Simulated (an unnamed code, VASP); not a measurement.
# The cost of calculations on Pb10Te7Se3

The system is an interface cell of composition Pb10Te7Se3. A run at the HSE06 level (20 atoms, 4×4×1 k mesh) took 36 s in the unnamed code, on one NVIDIA GB300 GPU and 8 threads of an Arm Neoverse V2.

Cell: 20 atoms, edges of 4.554, 4.554 and 31.620 Å, angles of 90°. Single point with forces, populations and analysis of states, run with the unnamed code. Settings: plane waves to 420 eV with PAW; a 4×4×1 k mesh; no spin polarisation. HSE06 took 36 s on one NVIDIA GB300 GPU and 8 threads of an Arm Neoverse V2. Result: gap 0.96 eV, largest force 0.018 eV/Å.

The cell is the same as above. Single point with forces, stress and fields on a grid, run with VASP 6.6.1. Settings: plane waves to 400 eV with PAW (Pb_d, Se, Te); a 6×6×1 k mesh; no spin polarisation; PBEsol. Result: gap 0.55 eV, largest force 0.009 eV/Å.

The HSE06 run was launched with `dft run in.yaml --threads 8 --pin off --max-ram 118750MiB --runs-dir r --events-out ev --progress --plain --backend cuda --devices 0,`.

Each time is the wall time of a single run on a shared host, where other jobs can slow it. Other jobs may have used the GPU too. The unnamed code was a development build of December 2026, and later builds may differ in speed. Gaps lie between the cell's highest filled and lowest empty level on the k mesh. Results belong to these settings; their convergence is not shown here.
